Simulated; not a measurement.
# Timings for Sr8Sn7O24: PBEsol and HSE06

The system is a supercell of composition Sr8Sn7O24 with a charge of −3 per cell. A run at the HSE06 level (39 atoms, 1×1×1 shifted k mesh) needed 35 s, on one NVIDIA H100 GPU and 2 threads of an AMD EPYC 7R13 (Zen 3). Every run below took under five minutes.

Cell: 39 atoms, edges of 8.117 Å, angles of 90°, 13.71 Å³ per atom. Single point with forces, populations and analysis of states, computed with an electronic-structure code. Settings: plane waves to 420 eV with PAW; a 1×1×1 shifted k mesh; spin-polarised; symmetry off. HSE06 took 35 s on one NVIDIA H100 GPU and 2 threads of an AMD EPYC 7R13 (Zen 3). Result: gap 0.56 eV, largest force 0.417 eV/Å, net moment 1.00 μB.

At one k point in this cell, the results of HSE06 may be off.

Starting cell: 39 atoms, edges of 8.117 Å, angles of 90°, 13.71 Å³ per atom. Its atoms' positions may differ from those above. Relaxation of the atoms, computed with an electronic-structure code. Further output: populations. Settings: plane waves to 420 eV with PAW; a 1×1×1 shifted k mesh; spin-polarised; symmetry off. PBEsol took 84 s on one NVIDIA H100 GPU and 2 threads of an AMD EPYC 7R13 (Zen 3). Result: gap 0.06 eV, net moment 1.00 μB.

The HSE06 run was launched with `dft run in.yaml --threads 2 --pin off --max-ram 30400MiB --runs-dir r --events-out ev --progress --plain --backend cuda --devices 0, --max-vram 18GiB`.

Each time is the wall time of a single run on a host shared with other jobs, which makes it rough. Other jobs may have used the GPU too. The times of the program are those of a development build of December 2026. With spin, its times can include a search for a lower state. Gaps lie between the cell's highest filled and lowest empty level on the k mesh. The 1×1×1 mesh is coarse, and a denser one would cost more. The results hold for the settings shown, and need not be converged.
